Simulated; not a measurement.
What PBE and CCSD(T) cost for C3H5FSn

C3H5FSn has 10 atoms, and is taken here as neutral and with spin multiplicity 1. A run at the CCSD(T)/def2-TZVPP level (244 basis functions) took 3.2 min, on 4 threads of an Arm Neoverse V2. Every run below took under five minutes.

Neighbour distances include: Sn–C 2.12 to 2.51 Å, C–F 1.34 Å, C–C 1.33 to 1.50 Å, Sn–H 1.70 Å. Single points, run with an electronic-structure code. Settings: core potential. Hardware for each run: 4 threads of an Arm Neoverse V2.

Method     Basis                       Energy (hartree)  Correlation energy (hartree)  HOMO–LUMO gap (eV)  Dipole (D)  Wall time  Notes
PBE-D4     def2-TZVPP (244 functions)  −431.24151        –                             5.09                1.44        2.4 s      also forces
r²SCAN-D4  def2-TZVPP (244 functions)  −431.45827        –                             5.59                1.55        4.8 s      also forces
PBE0-D4    def2-TZVPP (244 functions)  −431.26220        –                             6.96                –           2.7 s
ωB97M-V    def2-TZVPP (244 functions)  −431.35959        –                             10.57               1.74        11 s       also forces
ωB97X-V    def2-TZVPP (244 functions)  −431.40293        –                             11.01               –           7.5 s
B2PLYP     def2-TZVPP (244 functions)  −431.11540        –                             –                   –           5.5 s      8 frozen orbitals
MP2        def2-QZVPP (460 functions)  −430.65485        −1.32975                      –                   –           17 s       8 frozen orbitals
CCSD(T)    def2-TZVPP (244 functions)  −430.43916        −1.12526                      –                   –           3.2 min    8 frozen orbitals

On like hardware and at like settings, r²SCAN-D4/def2-TZVPP took about 2.0 times as long as PBE-D4/def2-TZVPP, and ωB97M-V/def2-TZVPP about 4.5 times. No ratio to PBE-D4/def2-TZVPP is drawn for the other higher levels, since the runs differ in settings.

The CCSD(T)/def2-TZVPP run was launched with:
    dft run in.yaml --threads 4 --pin off --events-out ev --progress --plain --max-ram 10444MiB

Each time is the wall time of a single run on a shared host, where other jobs can slow it. The times of the program are those of a development build of December 2026. Unless noted, its times include a search for a lower state from other starts. Results belong to these settings; their convergence is not shown here.
